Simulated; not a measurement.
# C2HFMgO: results and run times by method

C2HFMgO (SMILES O=[C]1[CH+][Mg-]1[F]) has 6 atoms, and is taken here as neutral and with spin multiplicity 1. A run at the r²SCAN-D4/def2-SVP level (79 basis functions) finished in 1.9 s, on 2 threads of an Intel Xeon at 2.5 GHz (Skylake/Cascade Lake). Every run below took under ten seconds.

Neighbour distances include: Mg–F 1.71 Å, Mg–C 2.03 to 2.61 Å, C–O 1.17 Å, C–C 1.28 Å. Single points, computed with an electronic-structure code. Each run used 2 threads of an Intel Xeon at 2.5 GHz (Skylake/Cascade Lake).
- r²SCAN-D4 (def2-SVP, 79 functions; no search from other starts): 1.9 s; energy −451.58026 hartree
- HF (STO-3G, 30 functions): 0.31 s; energy −444.34340 hartree

No cost ratio is given, since the runs differ in settings.

The r²SCAN-D4/def2-SVP run was launched with `dft run input.yaml --threads 2 --pin off --max-ram 4350MiB --events-out events.jsonl --progress --plain --runs-dir runs`.

Times are wall-clock times, each measured once on a shared host, where other jobs can slow it. The times of the program are those of a development build of December 2026. Unless noted, its times include a search for a lower state from other starts. The results hold for the settings shown, and need not be converged.
